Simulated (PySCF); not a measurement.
# C6H14Ge: results and run times by method

C6H14Ge (SMILES [CH3][Ge]1([CH3])[CH2]CC[CH2]1) has 21 atoms, and is taken here as neutral and with spin multiplicity 1. An NMR calculation at the PBE0/pcSseg-1 level (213 basis functions) took 78 s in PySCF, on 1 thread of an Arm Neoverse N1.

Neighbour distances: Ge–C 1.96 to 1.98 Å, C–C 1.53 Å, C–H 1.10 to 1.11 Å. NMR calculations, run with PySCF 2.14.0 (with in-house routines). Settings: pcSseg-1 (213 functions); density fitting. Each run used 1 thread of an Arm Neoverse N1.
- PBE: 92 s; mean C shielding 163.6 ppm, mean H shielding 30.47 ppm, HOMO–LUMO gap 6.61 eV
- PBE0 (continuum solvent, methanol): 78 s; mean C shielding 170.6 ppm, mean H shielding 30.59 ppm, HOMO–LUMO gap 8.66 eV

No ratio is drawn from the two times, since the runs differ in settings.

Each time is the wall time of a single run on a shared host, where other jobs can slow it. Results belong to these settings; their convergence is not shown here.
